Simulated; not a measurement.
# La4YO: results and run times by method

The system is a crystal of composition La4YO. A run at the r²SCAN level (6 atoms, 8×8×8 k mesh) took 27 s, on 1 thread of an AMD EPYC 9R45 (Zen 5).

Cell: 6 atoms, space group I4/m, edges of 6.641 Å, angles of 97.2°, 97.2° and 138.5°, 30.27 Å³ per atom. Single points with forces and stress, computed with an electronic-structure code. Settings: an 8×8×8 k mesh; no spin polarisation. Each one ran with 1 thread of an AMD EPYC 9R45 (Zen 5).

| Method | Basis | Gap (eV) | Pressure (GPa) | Largest force (eV/Å) | Wall time | Notes |
| --- | --- | --- | --- | --- | --- | --- |
| PBE | PAW, 420 eV | none | 0.0 | 0.001 | 81 s | also bands on a path, DOS, Bader charges, populations and fields on a grid |
| r²SCAN | PAW, 500 eV | none | 0.0 | 0.073 | 27 s |  |

No cost ratio is given, since the runs differ in settings.

The r²SCAN run was launched with `dft run input.yaml --threads 1 --pin off --max-ram 2560MiB --backend cpu --events-out ev --progress --plain --runs-dir out`.

Each time is the wall time of a single run on a shared host, where other jobs can slow it. The times of the program are those of a development build of December 2026. The results hold for the settings shown, and need not be converged.
